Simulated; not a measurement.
# The cost of calculations on CH10AlBSi2

CH10AlBSi2 has 15 atoms, and is taken here as neutral and with spin multiplicity 1. A run at the CCSD(T)/def2-SVP level (132 basis functions) took 14 s, on 2 threads of an Arm Neoverse V2. Every run below took under a minute.

Neighbour distances include: Si–Si 2.36 Å, Si–C 1.91 Å, Al–C 1.96 Å, B–Si 2.04 Å. Single points, run with an electronic-structure code. Each run used 2 threads of an Arm Neoverse V2.

| Method | Basis | Energy (hartree) | Correlation energy (hartree) | HOMO–LUMO gap (eV) | Dipole (D) | Wall time | Notes |
| --- | --- | --- | --- | --- | --- | --- | --- |
| PBE0 | def2-SVPD (192 functions) | −889.64539 | – | 6.14 | 2.09 | 9.0 s | also forces |
| MP2 | def2-TZVPP (328 functions) | −888.84247 | −0.63906 | – | – | 11 s | 17 frozen orbitals |
| CCSD(T) | def2-SVP (132 functions) | −888.46300 | −0.61831 | – | – | 14 s | 17 frozen orbitals |

No ratio to PBE0/def2-SVPD is drawn for MP2/def2-TZVPP or CCSD(T)/def2-SVP, since the runs differ in settings.

Another geometry was used too. Neighbour distances include: Si–Si 2.34 Å, Si–C 1.93 Å, Al–C 1.98 Å, B–Si 1.99 Å. Single point, run with an electronic-structure code. Settings: def2-SVP (132 functions); no search from other starts. r²SCAN-D4 took 3.6 s on 2 threads of an Arm Neoverse V2. Result: energy −889.95691 hartree.

The CCSD(T)/def2-SVP run was launched with `dft run input.yaml --threads 2 --pin off --max-ram 4350MiB --events-out events.jsonl --progress --plain --runs-dir runs`.

Times are wall-clock times, each measured once on a host shared with other jobs, which makes it rough. The times of the program are those of a development build of December 2026. Unless noted, its times include a search for a lower state from other starts. Results belong to these settings; their convergence is not shown here.
